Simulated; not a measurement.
# What r²SCAN and CCSD(T) cost for C5H10BP

C5H10BP (SMILES CC#CCB(C)P) has 17 atoms, and is taken here as neutral and with spin multiplicity 1. A run at the CCSD(T)/def2-SVP level (152 basis functions) finished in 31 s, on 4 threads of an Arm Neoverse V1. Every run below took under a minute.

Neighbour distances include: B–P 1.91 Å, C–C 1.21 to 1.46 Å, B–C 1.57 to 1.59 Å, P–H 1.42 Å. Single points, computed with an electronic-structure code. Hardware for each run: 4 threads of an Arm Neoverse V1.

| Method | Basis | Energy (hartree) | Correlation energy (hartree) | Wall time | Notes |
| --- | --- | --- | --- | --- | --- |
| MP2 | def2-TZVPP (368 functions) | −561.70411 | −1.07745 | 9.9 s | 11 frozen orbitals |
| CCSD(T) | def2-SVP (152 functions) | −561.26725 | −0.99541 | 31 s | 11 frozen orbitals |

No cost ratio is given, since the runs differ in settings.

Another geometry was used too. Neighbour distances include: B–P 1.89 Å, C–C 1.20 to 1.46 Å, B–C 1.57 to 1.59 Å, P–H 1.38 Å. Single point, run with an electronic-structure code. Settings: def2-SVP (152 functions); no search from other starts. r²SCAN-D4 took 2.0 s on 4 threads of an Arm Neoverse V1. Result: energy −562.26197 hartree.

The CCSD(T)/def2-SVP run was launched with `dft run input.yaml --threads 4 --pin off --max-ram 7830MiB --events-out events.jsonl --progress --plain --runs-dir runs`.

Each time is the wall time of a single run on a host shared with other jobs, which makes it rough. The times of the program are those of a development build of December 2026. Unless noted, its times include a search for a lower state from other starts. Results belong to these settings; their convergence is not shown here.
